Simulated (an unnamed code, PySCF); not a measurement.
# What r²SCAN and CCSD(T) cost for C3H3FO

C3H3FO (SMILES O=C=CCF) has 8 atoms, and is taken here as neutral and with spin multiplicity 1. A run at the CCSD(T)/def2-SVP level (85 basis functions) finished in 3.3 s in the unnamed code, on 2 threads of an Intel Xeon 6975P-C (Granite Rapids).

Neighbour distances: C–F 1.39 Å, C–O 1.16 Å, C–C 1.32 to 1.50 Å, C–H 1.09 to 1.10 Å. Single points, run with the unnamed code. Each one ran with 2 threads of an Intel Xeon 6975P-C (Granite Rapids).
- MP2 (def2-TZVPP, 197 functions; 5 frozen orbitals): 2.0 s; energy −290.68009 hartree, correlation energy −0.94852 hartree
- CCSD(T) (def2-SVP, 85 functions; 5 frozen orbitals): 3.3 s; energy −290.18511 hartree, correlation energy −0.80373 hartree

No ratio is drawn from the two times, since the runs differ in settings.

Another geometry was used too. Neighbour distances: C–F 1.38 Å, C–O 1.16 Å, C–C 1.30 to 1.50 Å, C–H 1.08 to 1.09 Å. Single point, run with PySCF 2.14.0. Settings: 6-31G* (76 functions). G₀W₀@PBE result: HOMO–LUMO gap 10.46 eV.

The GW gap is that between quasiparticle levels.

Neighbour distances: C–F 1.38 Å, C–O 1.16 Å, C–C 1.30 to 1.50 Å, C–H 1.08 to 1.09 Å. Single point, run with the unnamed code. Settings: def2-SVP (85 functions); no search from other starts. r²SCAN-D4 took 0.85 s on 2 threads of an Intel Xeon 6975P-C (Granite Rapids). Result: energy −290.77532 hartree.

The CCSD(T)/def2-SVP run was launched with `dft run input.yaml --threads 2 --pin off --max-ram 4350MiB --events-out events.jsonl --progress --plain --runs-dir runs`.

Each time is the wall time of a single run on a shared host, where other jobs can slow it. The times of the unnamed code are those of a development build of December 2026. Unless noted, its times include a search for a lower state from other starts. The results hold for the settings shown, and need not be converged.
